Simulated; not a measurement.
# What PBE0 and CCSD(T) cost for ZnGaSiHF

ZnGaSiHF (SMILES F[SiH-][Ga+][Zn]) has 5 atoms, and is taken here as neutral and with spin multiplicity 2. A run at the CCSD(T)/def2-SVP level (100 basis functions) finished in 58 s, on 2 threads of an Arm Neoverse V2. Every run below took under a minute.

Neighbour distances: Zn–Ga 2.57 Å, Ga–Si 2.50 Å, Si–F 1.64 Å, Si–H 1.51 Å. Single points, computed with an electronic-structure code. Settings: unrestricted. Hardware for each run: 2 threads of an Arm Neoverse V2.

| Method | Basis | Energy (hartree) | Correlation energy (hartree) | Dipole (D) | Wall time | Notes |
| --- | --- | --- | --- | --- | --- | --- |
| PBE0 | def2-TZVPD (197 functions) | −4093.54212 | – | 2.83 | 20 s | also forces |
| MP2 | def2-TZVPP (199 functions) | −4091.45704 | −1.38916 | – | 42 s | 20 frozen orbitals |
| CCSD(T) | def2-SVP (100 functions) | −4090.18484 | −0.85033 | – | 58 s | 20 frozen orbitals |

No ratio to PBE0/def2-TZVPD is drawn for MP2/def2-TZVPP or CCSD(T)/def2-SVP, since the runs differ in settings. ⟨S²⟩ of the unrestricted determinant reaches 0.97, against 0.75 for a pure spin state.

The CCSD(T)/def2-SVP run was launched with `dft run input.yaml --threads 2 --pin off --max-ram 4350MiB --events-out events.jsonl --progress --plain --runs-dir runs`.

Each time is the wall time of a single run on a host shared with other jobs, which makes it rough. The program was a development build of December 2026, and later builds may differ in speed. Unless noted, its times include a search for a lower state from other starts. The results hold for the settings shown, and need not be converged.
